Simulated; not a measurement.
# The cost of calculations on C4H9GaO

C4H9GaO (SMILES C=C[CH2][Ga]([CH3])[OH]) has 15 atoms, and is taken here as neutral and with spin multiplicity 1. A run at the CCSD(T)/def2-SVP level (147 basis functions) needed 3.7 min, on 2 threads of an AMD EPYC (Zen 3). Every run below took under five minutes.

Neighbour distances include: Ga–O 1.80 Å, Ga–C 1.97 to 2.01 Å, C–C 1.34 to 1.49 Å, O–H 0.97 Å. Single points, run with an electronic-structure code. Each run used 2 threads of an AMD EPYC (Zen 3).

| Method | Basis | Energy (hartree) | Correlation energy (hartree) | Wall time | Notes |
| --- | --- | --- | --- | --- | --- |
| MP2 | def2-TZVPP (329 functions) | −2156.08408 | −1.15511 | 74 s | 14 frozen orbitals |
| CCSD(T) | def2-SVP (147 functions) | −2155.45229 | −1.04108 | 3.7 min | 14 frozen orbitals |

No ratio is drawn from the two times, since the runs differ in settings.

Another geometry was used too. Neighbour distances include: Ga–O 1.73 Å, Ga–C 2.05 to 2.10 Å, C–C 1.33 to 1.48 Å, O–H 0.95 Å. Single point, computed with an electronic-structure code. Settings: def2-SVP (147 functions); no search from other starts. r²SCAN-D4 took 9.3 s on 2 threads of an AMD EPYC (Zen 3). Result: energy −2157.35544 hartree, HOMO–LUMO gap 4.67 eV.

The CCSD(T)/def2-SVP run was launched with `dft run input.yaml --threads 2 --pin off --max-ram 5220MiB --events-out events.jsonl --progress --plain --runs-dir runs`.

Each time is the wall time of a single run on a shared host, where other jobs can slow it. The times of the program are those of a development build of December 2026. Unless noted, its times include a search for a lower state from other starts. Results belong to these settings; their convergence is not shown here.
